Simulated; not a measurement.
# The cost of calculations on K2Cr2O7

The system is a periodic cell of composition K2Cr2O7. A run at the r²SCAN level (22 atoms, 4×4×3 k mesh) finished in 27 s, on 6 threads of an Intel Xeon Platinum 8375C (Ice Lake). Every run below took under a minute.

Cell: 22 atoms, space group C2/m, edges of 7.454, 7.454 and 7.470 Å, angles of 91.7°, 91.7° and 59.1°, 16.18 Å³ per atom. Single points with forces and stress, computed with an electronic-structure code. Settings: no spin polarisation.
- PBE (plane waves to 420 eV with PAW; 3×3×3 mesh; also populations and field gradients): 37 s on 1 thread of an Arm Neoverse V2; gap 0.08 eV, pressure 12.5 GPa, largest force 8.748 eV/Å
- r²SCAN (plane waves to 500 eV with PAW (an earlier set); 4×4×3 mesh): 27 s on 6 threads of an Intel Xeon Platinum 8375C (Ice Lake); gap 0.21 eV, pressure 9.4 GPa, largest force 9.010 eV/Å

No cost ratio is given, since the runs differ in hardware and settings. The forces show that the atoms are well away from equilibrium.

The r²SCAN run was launched with `dft run input.yaml --threads 6 --pin off --max-ram 14336MiB --backend cpu --events-out ev --progress --plain --runs-dir out`.

Each time is the wall time of a single run on a shared host, where other jobs can slow it. The times of the program are those of a development build of December 2026. Gaps are read on the k mesh, which can miss the band edges. The results hold for the settings shown, and need not be converged.
